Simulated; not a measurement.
# The cost of calculations on BSi2H4Cl

BSi2H4Cl has 8 atoms, and is taken here as neutral and with spin multiplicity 1. A run at the r²SCAN-D4/def2-SVP level (88 basis functions) finished in 1.5 s, on 1 thread of an Intel Xeon 6975P-C (Granite Rapids). Every run below took under ten seconds.

Neighbour distances include: Si–Cl 2.51 Å, Si–Si 2.22 Å, B–Cl 1.92 Å, B–Si 1.98 Å. Single points, computed with an electronic-structure code. Each run used 1 thread of an Intel Xeon 6975P-C (Granite Rapids).

| Method | Basis | Energy (hartree) | HOMO–LUMO gap (eV) | Wall time | Notes |
| --- | --- | --- | --- | --- | --- |
| r²SCAN-D4 | def2-SVP (88 functions) | −1065.92200 | 1.86 | 1.5 s | no search from other starts |
| HF | STO-3G (36 functions) | −1052.39690 | – | 0.24 s |  |

No cost ratio is given, since the runs differ in settings.

The r²SCAN-D4/def2-SVP run was launched with `dft run input.yaml --threads 1 --pin off --max-ram 2610MiB --events-out events.jsonl --progress --plain --runs-dir runs`.

Each time is the wall time of a single run on a shared host, where other jobs can slow it. The program was a development build of December 2026, and later builds may differ in speed. Unless noted, its times include a search for a lower state from other starts. Results belong to these settings; their convergence is not shown here.
